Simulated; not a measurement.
# How long does PBE0 take for C10H8?

C10H8 (SMILES c1ccc2ccccc2c1) has 18 atoms, and is taken here as neutral and with spin multiplicity 3, which need not be its ground state. A run at the PBE0-D4/def2-TZVP level (358 basis functions) needed 47 s, on 2 threads of an Arm Neoverse V2.

Neighbour distances: C–C 1.37 to 1.45 Å, C–H 1.09 Å. Single point, computed with an electronic-structure code. Settings: def2-TZVP (358 functions); unrestricted. PBE0-D4 took 47 s on 2 threads of an Arm Neoverse V2. Result: energy −385.47764 hartree.

Another geometry was used too. Neighbour distances: C–C 1.37 to 1.42 Å, C–H 1.08 Å. Single point, computed with an electronic-structure code. Settings: def2-SVP (180 functions); unrestricted; no search from other starts. r²SCAN-D4 took 14 s on 2 threads of an Arm Neoverse V2. Result: energy −385.27920 hartree.

The PBE0-D4/def2-TZVP run was launched with `dft run input.yaml --threads 2 --pin off --max-ram 5220MiB --events-out events.jsonl --progress --plain --runs-dir runs`.

Each time is the wall time of a single run on a shared host, where other jobs can slow it. The program was a development build of December 2026, and later builds may differ in speed. Unless noted, its times include a search for a lower state from other starts. Results belong to these settings; their convergence is not shown here.
